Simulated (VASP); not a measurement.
# How long does r²SCAN take for SrVO3?

The system is a periodic cell of composition SrVO3. A run at the r²SCAN+U level (5 atoms, 5×5×5 shifted k mesh) finished in 5.6 min in VASP, with 1 MPI rank on an AMD EPYC 9R45 (Zen 5).

Cell: 5 atoms, edges of 3.733, 3.746 and 3.733 Å, angles of 89.4°, 89.9° and 90°, 10.44 Å³ per atom. Single points with forces, stress and populations, computed with VASP 6.6.1. Settings: plane waves to 520 eV with PAW (O, Sr_sv, V_sv); a 5×5×5 shifted k mesh; spin-polarised. Each one ran with 1 MPI rank on an AMD EPYC 9R45 (Zen 5).

| Method | Gap (eV) | Pressure (GPa) | Largest force (eV/Å) | Net moment (μB) | Wall time | Notes |
| --- | --- | --- | --- | --- | --- | --- |
| PBE+U | none | 23.8 | 0.719 | 0.04 | 95 s | U = 1.04 eV on V; symmetry off; also fields on a grid |
| r²SCAN+U | none | 19.6 | 0.727 | 0.04 | 5.6 min | U = 1.04 eV on V |

No ratio is drawn from the two times, since the runs differ in settings. The forces show that the atoms are well away from equilibrium. The time of r²SCAN+U includes a first step with PBE, which took 73 s.

Each step of the r²SCAN+U run was launched with `mpirun -np 1 vasp_std > vasp.out`.

Times are wall-clock times, each measured once on a host shared with other jobs, which makes it rough. The results hold for the settings shown, and need not be converged.
